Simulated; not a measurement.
# The cost of calculations on CH5AlB2

CH5AlB2 has 9 atoms, and is taken here as neutral and with spin multiplicity 1. A run at the CCSD(T)/def2-TZVPP level (205 basis functions) finished in 38 s, on 2 threads of an Intel Xeon Platinum 8259CL (Cascade Lake).

Neighbour distances include: Al–C 2.15 Å, Al–B 2.06 to 2.08 Å, B–C 1.46 Å, B–B 1.57 Å. Single points, run with an electronic-structure code. Settings: def2-TZVPP (205 functions). Hardware for each run: 2 threads of an Intel Xeon Platinum 8259CL (Cascade Lake).

| Method | Energy (hartree) | Correlation energy (hartree) | HOMO–LUMO gap (eV) | Wall time | Notes |
| --- | --- | --- | --- | --- | --- |
| PBE-D4 | −332.93925 | – | – | 2.8 s |  |
| r²SCAN-D4 | −333.12783 | – | – | 4.4 s |  |
| B3LYP-D4 | −333.25514 | – | – | 3.7 s |  |
| PBE0-D4 | −332.97919 | – | 4.97 | 3.4 s |  |
| ωB97M-V | −333.13874 | – | – | 10 s |  |
| CCSD(T) | −332.53846 | −0.52623 | – | 38 s | 8 frozen orbitals |

With matching settings and hardware, r²SCAN-D4 took about 1.6 times as long as PBE-D4, ωB97M-V about 3.6 times and CCSD(T) about 14 times.

The CCSD(T) run was launched with `dft run in.yaml --threads 2 --pin off --events-out ev --progress --plain --max-ram 4352MiB`.

Times are wall-clock times, each measured once on a host shared with other jobs, which makes it rough. The program was a development build of December 2026, and later builds may differ in speed. Unless noted, its times include a search for a lower state from other starts. Results belong to these settings; their convergence is not shown here.
